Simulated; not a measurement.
# What PBE and PBE0 cost for C2H6F2O2Ti

C2H6F2O2Ti has 13 atoms, and is taken here with a charge of −1 and with spin multiplicity 2. A run at the PBE0-D4/def2-TZVPD level (336 basis functions) finished in 2.0 min, on 4 threads of an Arm Neoverse V1. Every run below took under five minutes.

Neighbour distances: Ti–F 1.77 Å, Ti–O 1.77 Å, C–O 1.39 Å, C–H 1.11 Å. Single points, computed with an electronic-structure code. Settings: def2-TZVPD (336 functions); unrestricted; no search from other starts. Each one ran with 4 threads of an Arm Neoverse V1.

| Method | Energy (hartree) | Wall time | Notes |
| --- | --- | --- | --- |
| PBE-D4 | −1279.20436 | 36 s | started from an earlier run |
| PBE0-D4 | −1279.20588 | 2.0 min |  |
| r²SCAN0-D4 | −1279.53247 | 2.8 min | started from an earlier run |

No ratio to PBE-D4 is drawn for PBE0-D4 or r²SCAN0-D4, because of different settings or a start from an earlier run. The highest filled level lies above zero in at least one run, where the extra charge is then held only by the finite basis.

The PBE0-D4 run was launched with `dft run in.yaml --threads 4 --pin off --events-out ev --progress --plain --max-ram 4787MiB`.

Times are wall-clock times, each measured once on a host shared with other jobs, which makes it rough. The times of the program are those of a development build of December 2026. Results belong to these settings; their convergence is not shown here.
